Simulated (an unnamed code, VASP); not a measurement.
# The cost of calculations on PbO2

The system is a periodic cell of composition PbO2. A run at the HSE06 level (72 atoms, 1×1×1 k mesh) needed 24 min in VASP, on one NVIDIA H100 GPU and 1 MPI rank on an AMD EPYC 7R13 (Zen 3).

Cell: 72 atoms, space group P4_2/mnm, edges of 9.995, 9.995 and 10.226 Å, angles of 90°, 14.19 Å³ per atom. Single points with forces and stress, computed with VASP 6.6.1. Settings: plane waves to 520 eV with PAW (O, Pb_d); no spin polarisation.
- PBEsol (1×1×1 shifted mesh; symmetry off): 3.8 min on one NVIDIA H100 GPU and 1 MPI rank on an AMD EPYC 7R13 (Zen 3); gap 0.39 eV, pressure 0.3 GPa, largest force 0.025 eV/Å
- r²SCAN (1×1×1 mesh): 26 min with 1 MPI rank on an Intel Xeon Platinum 8488C (Sapphire Rapids); pressure 1.9 GPa, largest force 0.158 eV/Å
- HSE06 (1×1×1 mesh; PRECFOCK = Fast): 24 min on one NVIDIA H100 GPU and 1 MPI rank on an AMD EPYC 7R13 (Zen 3); pressure −2.9 GPa, largest force 0.049 eV/Å

No ratio to PBEsol is drawn for r²SCAN or HSE06, since the runs differ in hardware or settings. The times of r²SCAN and HSE06 include a first step with PBE, which took 7.6 min and 1.9 min.

The cell is the same as above. Single points with forces, populations and analysis of states, computed with the unnamed code. Settings: a 1×1×1 k mesh; no spin polarisation. Each run used one NVIDIA H100 GPU and 4 threads of an AMD EPYC 7R13 (Zen 3).
- r²SCAN (plane waves to 500 eV with PAW; also fields on a grid): gap 0.38 eV, largest force 0.144 eV/Å
- HSE06 (plane waves to 420 eV with PAW): gap 0.23 eV, largest force 0.102 eV/Å

At one k point in this cell, the results of HSE06 may be off.

Each step of the HSE06 (VASP) run was launched with `mpirun -np 1 vasp_gam > vasp.out`.

Times are wall-clock times, each measured once on a shared host, where other jobs can slow it. Other jobs may have used the GPU too. The unnamed code was a development build of December 2026. Gaps are read on the k mesh, which can miss the band edges. The results hold for the settings shown, and need not be converged.
